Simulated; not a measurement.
# C2H6FSi: results and run times by method

C2H6FSi (SMILES C[Si+](C)F) has 10 atoms, and is taken here with a charge of +1 and with spin multiplicity 1. A run at the CCSD(T)/def2-SVP level (90 basis functions) needed 7.2 s, on 1 thread of an Arm Neoverse V2. Every run below took under a minute.

Neighbour distances: Si–F 1.58 Å, Si–C 1.81 Å, C–H 1.10 to 1.11 Å. Single points, run with an electronic-structure code. Each one ran with 1 thread of an Arm Neoverse V2.
- PBE0 (def2-TZVPD, 211 functions; also forces): 11 s; energy −468.71320 hartree, HOMO–LUMO gap 7.82 eV
- MP2 (def2-TZVPP, 219 functions; 8 frozen orbitals): 6.3 s; energy −468.19795 hartree, correlation energy −0.69889 hartree
- CCSD(T) (def2-SVP, 90 functions; 8 frozen orbitals): 7.2 s; energy −467.77839 hartree, correlation energy −0.60832 hartree

No ratio to PBE0/def2-TZVPD is drawn for MP2/def2-TZVPP or CCSD(T)/def2-SVP, since the runs differ in settings.

Another geometry was used too. Neighbour distances: Si–F 1.58 Å, Si–C 1.86 Å, C–H 1.09 to 1.10 Å. Single point, run with an electronic-structure code. Settings: def2-SVP (90 functions); no search from other starts. r²SCAN-D4 took 2.2 s on 1 thread of an Arm Neoverse V2. Result: energy −468.58268 hartree.

The CCSD(T)/def2-SVP run was launched with `dft run input.yaml --threads 1 --pin off --max-ram 2610MiB --events-out events.jsonl --progress --plain --runs-dir runs`.

Times are wall-clock times, each measured once on a shared host, where other jobs can slow it. The program was a development build of December 2026, and later builds may differ in speed. Unless noted, its times include a search for a lower state from other starts. Results belong to these settings; their convergence is not shown here.
